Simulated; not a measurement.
# The cost of calculations on NiSi31

The system is a supercell of composition NiSi31 with a charge of +1 per cell. A run at the HSE06 level (32 atoms, 1×1×1 shifted k mesh) needed 32 s, on 8 threads of an Intel Xeon 6975P-C (Granite Rapids), building on an earlier run. Every run below took under a minute.

Cell: 32 atoms, edges of 9.474 Å, angles of 109.5°, 20.46 Å³ per atom. Single points with forces, computed with an electronic-structure code. Settings: a 1×1×1 shifted k mesh; spin-polarised; total moment held. Each run used 8 threads of an Intel Xeon 6975P-C (Granite Rapids).

| Method | Basis | Gap (eV) | Largest force (eV/Å) | Net moment (μB) | Wall time | Notes |
| --- | --- | --- | --- | --- | --- | --- |
| PBE | PAW (an earlier set), 550 eV | 0.20 | 0.017 | 1.00 | 4.5 s |  |
| r²SCAN | PAW (an earlier set), 500 eV | 0.36 | 0.029 | 1.00 | 7.5 s |  |
| HSE06 | PAW (an earlier set), 420 eV | – | 0.111 | – | 32 s | started from an earlier run; also populations, field gradients and analysis of states |

No ratio to PBE is drawn for r²SCAN or HSE06, since the runs differ in settings. At one k point in this cell, the results of HSE06 may be off.

The HSE06 run was launched with `dft run input.yaml --threads 8 --pin off --max-ram 18841MiB --backend cpu --events-out ev --progress --plain --runs-dir out`.

Times are wall-clock times, each measured once on a shared host, where other jobs can slow it. The times of the program are those of a development build of December 2026. With spin, its times can include a search for a lower state. Gaps lie between the cell's highest filled and lowest empty level on the k mesh. The 1×1×1 mesh is coarse, and a denser one would cost more. Some runs may not have reached the lowest state. Results belong to these settings; their convergence is not shown here.
